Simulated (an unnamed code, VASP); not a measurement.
# How long does HSE06 take for AuTe2?

The system is a crystal of composition AuTe2. A run at the HSE06 level (3 atoms, 4×4×3 k mesh) took 3.2 min in the unnamed code, on 2 threads of an AMD EPYC 9R14 (Zen 4).

Cell: 3 atoms, space group C2/m, edges of 4.221, 4.221 and 5.070 Å, angles of 90°, 90° and 63.1°, 26.84 Å³ per atom. Single points with forces and stress, run with the unnamed code. Settings: no spin polarisation.

| Method | Basis | k mesh | Gap (eV) | Pressure (GPa) | Largest force (eV/Å) | Wall time | Hardware | Notes |
| --- | --- | --- | --- | --- | --- | --- | --- | --- |
| PBE | PAW, 420 eV | 4×4×4 | none | 1.6 | 0.191 | 3.4 s | 1 thread, Intel Xeon Platinum 8259CL (Cascade Lake) |  |
| r²SCAN | PAW, 500 eV | 6×6×4 | none | 0.2 | 0.203 | 3.9 s | 4 threads, Intel Xeon Platinum 8488C (Sapphire Rapids) |  |
| HF | PAW, 420 eV | 4×4×3 | none | 4.8 | 1.082 | 31 s | 1 × NVIDIA H100 + 2 threads, AMD EPYC 7R13 (Zen 3) |  |
| HSE06 | PAW, 420 eV | 4×4×3 | none | −1.2 | 0.263 | 3.2 min | 2 threads, AMD EPYC 9R14 (Zen 4) | also bands on a path |
| PBEsol0 | PAW, 420 eV | 4×4×3 | none | −3.9 | 0.120 | 2.3 min | 1 × NVIDIA H100 + 2 threads, AMD EPYC 7R13 (Zen 3) |  |

No ratio to PBE is drawn for r²SCAN, HSE06 or PBEsol0, since the runs differ in hardware and settings.

The starting cell is the same as above. Relaxations of cell and atoms, computed with VASP 6.6.1. Settings: no spin polarisation.

| Method | Basis | k mesh | Relaxed volume (Å³/atom) | Gap (eV) |
| --- | --- | --- | --- | --- |
| LDA | PAW (Au, Te), 500 eV | 12×12×8 | 24.85 | none |
| r²SCAN | PAW (Au, Te), 600 eV | 10×10×8 | 26.43 | none |

The HSE06 run was launched with `dft run input.yaml --threads 2 --pin off --max-ram 5632MiB --backend cpu --events-out ev --progress --plain --runs-dir out`.

Each time is the wall time of a single run on a host shared with other jobs, which makes it rough. Other jobs may have used the GPU too. The times of the unnamed code are those of a development build of December 2026. Results belong to these settings; their convergence is not shown here.
